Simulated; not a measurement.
C9H24Si9: results and run times by method

C9H24Si9 has 42 atoms, and is taken here as neutral and with spin multiplicity 3, which need not be its ground state. A run at the PBE0-D4/def2-TZVP level (756 basis functions) took 38 s, on one NVIDIA H100 GPU and 2 threads of an AMD EPYC 7R13 (Zen 3). Every run below took under a minute.

Neighbour distances: Si–C 1.90 to 1.91 Å, Si–H 1.51 Å, C–H 1.11 Å. Single points, computed with an electronic-structure code. Settings: def2-TZVP (756 functions); unrestricted; no search from other starts; density fitting. Hardware for each run: one NVIDIA H100 GPU and 2 threads of an AMD EPYC 7R13 (Zen 3).

Method   Energy (hartree)  Wall time  Notes
PBE-D4   −2961.34984       34 s       started from an earlier run
PBE0-D4  −2961.64933       38 s

No cost ratio is given, since the runs differ in settings.

The PBE0-D4 run was launched with:
    dft run in.yaml --threads 2 --pin off --events-out ev --progress --plain --max-ram 32768MiB --backend cuda --devices 0, --max-vram 18GiB

Each time is the wall time of a single run on a host shared with other jobs, which makes it rough. Other jobs may have used the GPU too. The times of the program are those of a development build of December 2026. Results belong to these settings; their convergence is not shown here.
